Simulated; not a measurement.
# The cost of calculations on C2H4BO

C2H4BO has 8 atoms, and is taken here with a charge of −1 and with spin multiplicity 1. A run at the CCSD(T)/def2-TZVPPD level (219 basis functions) finished in 92 s, on 2 threads of an Arm Neoverse V1. Every run below took under five minutes.

Neighbour distances include: C–O 1.43 Å, C–C 1.30 Å, B–C 1.43 Å, O–H 0.96 Å. Single points, run with an electronic-structure code. Settings: def2-TZVPPD (219 functions). Each run used 2 threads of an Arm Neoverse V1.

| Method | Energy (hartree) | Correlation energy (hartree) | HOMO–LUMO gap (eV) | Wall time | Notes |
| --- | --- | --- | --- | --- | --- |
| PBE-D4 | −178.50776 | – | – | 2.9 s |  |
| r²SCAN-D4 | −178.62205 | – | – | 5.5 s |  |
| B3LYP-D4 | −178.74748 | – | – | 3.5 s |  |
| PBE0-D4 | −178.51225 | – | 3.84 | 3.6 s |  |
| ωB97M-V | −178.65000 | – | – | 12 s |  |
| CCSD(T) | −178.35189 | −0.74503 | – | 92 s | 4 frozen orbitals |

On like hardware and at like settings, r²SCAN-D4 took about 1.9 times as long as PBE-D4, ωB97M-V about 4.0 times and CCSD(T) about 32 times.

The CCSD(T) run was launched with `dft run in.yaml --threads 2 --pin off --events-out ev --progress --plain --max-ram 4352MiB`.

Each time is the wall time of a single run on a host shared with other jobs, which makes it rough. The program was a development build of December 2026, and later builds may differ in speed. Unless noted, its times include a search for a lower state from other starts. Results belong to these settings; their convergence is not shown here.
